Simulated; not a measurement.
# Timings for Sc2Ni2Sn: PBE and r²SCAN

The system is a crystal of composition Sc2Ni2Sn. A run at the r²SCAN level (10 atoms, 4×4×9 k mesh) needed 29 s, on 4 threads of an Intel Xeon Platinum 8259CL (Cascade Lake).

Cell: 10 atoms, space group P4/mbm, edges of 7.093, 7.093 and 3.380 Å, angles of 90°, 17.00 Å³ per atom. Single points with forces and stress, computed with an electronic-structure code.
- PBE (plane waves to 420 eV with PAW; 4×4×6 mesh; spin-polarised; also populations): 30 s on 1 thread of an AMD EPYC 9R45 (Zen 5); no gap, pressure 1.3 GPa, largest force 0.261 eV/Å
- r²SCAN (plane waves to 500 eV with PAW (an earlier set); 4×4×9 mesh; no spin polarisation): 29 s on 4 threads of an Intel Xeon Platinum 8259CL (Cascade Lake); no gap, pressure −0.7 GPa, largest force 0.293 eV/Å

No ratio is drawn from the two times, since the runs differ in hardware and settings.

The r²SCAN run was launched with `dft run input.yaml --threads 4 --pin off --max-ram 10240MiB --backend cpu --events-out ev --progress --plain --runs-dir out`.

Each time is the wall time of a single run on a host shared with other jobs, which makes it rough. The times of the program are those of a development build of December 2026. Some runs may not have reached the lowest state. Results belong to these settings; their convergence is not shown here.
